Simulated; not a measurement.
# The cost of calculations on In3AlN4

The system is a periodic cell of composition In3AlN4. A run at the r²SCAN level (96 atoms, 1×1×1 shifted k mesh) needed 7.9 s, on one NVIDIA GB300 GPU and 8 threads of an Arm Neoverse V2.

Cell: 96 atoms, space group Pc, edges of 10.258, 11.847 and 11.098 Å, angles of 90°, 14.05 Å³ per atom. Single point with forces, populations and analysis of states, run with an electronic-structure code. Settings: plane waves to 500 eV with PAW; a 1×1×1 shifted k mesh; no spin polarisation; symmetry off. r²SCAN took 7.9 s on one NVIDIA GB300 GPU and 8 threads of an Arm Neoverse V2. Result: gap 2.04 eV, largest force 0.129 eV/Å.

Starting cell: 96 atoms, space group P1, edges of 10.293, 11.886 and 11.063 Å, angles of 90°, 14.10 Å³ per atom. Relaxation of the atoms and part of the cell, computed with an electronic-structure code. Further output: populations. Settings: plane waves to 420 eV with PAW; a 1×1×1 shifted k mesh; no spin polarisation; symmetry off. PBEsol took 11 s on one NVIDIA GB300 GPU and 8 threads of an Arm Neoverse V2. Result: relaxed volume 14.05 Å³/atom, gap 1.70 eV.

The r²SCAN run was launched with `dft run in.yaml --threads 8 --pin off --max-ram 118750MiB --runs-dir r --events-out ev --progress --plain --backend cuda --devices 0,`.

Each time is the wall time of a single run on a shared host, where other jobs can slow it. Other jobs may have used the GPU too. The times of the program are those of a development build of December 2026. Gaps are read on the k mesh, which can miss the band edges. Results belong to these settings; their convergence is not shown here.
